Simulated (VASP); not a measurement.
# Ra at 2 levels of theory: results, times and hardware

The system is a crystal of composition Ra. A run at the r²SCAN level (1 atom, 12×12×12 k mesh) finished in 3.6 min in VASP, with 1 MPI rank on an Intel Xeon. Every run below took under five minutes.

Cell: 1 atom, space group Fm-3m, edges of 4.685 Å, angles of 60°, 72.69 Å³ per atom. Single points, run with VASP 6.6.1. Settings: no spin polarisation. Each one ran with 1 MPI rank on an Intel Xeon.

| Method | Basis | k mesh | Gap (eV) | Pressure (GPa) | Wall time | Notes |
| --- | --- | --- | --- | --- | --- | --- |
| PBE | PAW (Ra_sv), 500 eV | 6×6×6 | none | 0.0 | 12 s |  |
| r²SCAN | PAW (Ra_sv), 550 eV | 12×12×12 | none | 0.1 | 3.6 min | also fields on a grid |

No ratio is drawn from the two times, since the runs differ in settings. The time of r²SCAN includes a first step with PBE, which took 32 s.

Each step of the r²SCAN run was launched with `mpirun -np 1 vasp_std > vasp.out`.

Each time is the wall time of a single run on a shared host, where other jobs can slow it. The results hold for the settings shown, and need not be converged.
